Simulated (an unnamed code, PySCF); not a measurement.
# C5H9BNP: results and run times by method

C5H9BNP has 17 atoms, and is taken here as neutral and with spin multiplicity 1.

Neighbour distances include: P–N 2.18 Å, B–P 1.95 Å, C–N 1.33 to 1.34 Å, C–C 1.38 to 1.39 Å. Single points, run with the unnamed code. Each one ran with 4 threads of an Arm Neoverse V1.

| Method | Basis | Energy (hartree) | Wall time | Notes |
| --- | --- | --- | --- | --- |
| r²SCAN-D4 | def2-SVP (161 functions) | −616.37845 | 2.5 s | no search from other starts |
| HF | STO-3G (53 functions) | −607.24082 | 0.26 s |  |

No ratio is drawn from the two times, since the runs differ in settings.

Neighbour distances include: P–N 2.18 Å, B–P 1.95 Å, C–N 1.33 to 1.34 Å, C–C 1.38 to 1.39 Å. TDDFT calculation with polarisability, run with PySCF 2.14.0 (with in-house routines). Settings: def2-SVPD (236 functions); density fitting; PBE0 (6 singlets and 2 triplets). Result: lowest singlet excitation 4.87 eV, HOMO–LUMO gap 6.25 eV.

The r²SCAN-D4/def2-SVP run was launched with `dft run input.yaml --threads 4 --pin off --max-ram 7830MiB --events-out events.jsonl --progress --plain --runs-dir runs`.

Each time is the wall time of a single run on a host shared with other jobs, which makes it rough. The unnamed code was a development build of December 2026, and later builds may differ in speed. Unless noted, its times include a search for a lower state from other starts. The results hold for the settings shown, and need not be converged.
